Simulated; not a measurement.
# What PBE and B3LYP cost for BNH3OF2

BNH3OF2 has 8 atoms, and is taken here as neutral and with spin multiplicity 2. A geometry optimisation at the B3LYP-D4/6-31G* level (81 basis functions) needed 2.7 min, on 2 threads of an Arm Neoverse V2. Every run below took under five minutes.

Neighbour distances at the start include: O–F 1.36 Å, B–F 1.33 Å, B–N 1.39 Å, O–H 0.98 Å. No bond of normal length joins BNH2F and HOF, which come within 2.52 Å. Geometry optimisation, run with an electronic-structure code. Settings: 6-31G* (81 functions); unrestricted. B3LYP-D4 took 2.7 min on 2 threads of an Arm Neoverse V2. Result: energy −356.39151 hartree, dipole 2.84 D.

Neighbour distances at the start include: O–F 1.36 Å, B–F 1.33 Å, B–N 1.40 Å, O–H 0.98 Å. No bond of normal length joins BNH2F and HOF, which come within 2.52 Å. Geometry optimisation, run with an electronic-structure code. Settings: def2-SVP (85 functions); unrestricted. PBE-D4 took 2.4 min on 2 threads of an Arm Neoverse V1. Result: energy −355.79822 hartree, dipole 4.73 D.

The B3LYP-D4/6-31G* run was launched with `dft run input.yaml --threads 2 --pin off --max-ram 3072MiB --backend cpu --events-out ev --progress --plain --runs-dir out`.

Times are wall-clock times, each measured once on a shared host, where other jobs can slow it. The program was a development build of December 2026, and later builds may differ in speed. Unless noted, its times include a search for a lower state from other starts. Results belong to these settings; their convergence is not shown here.
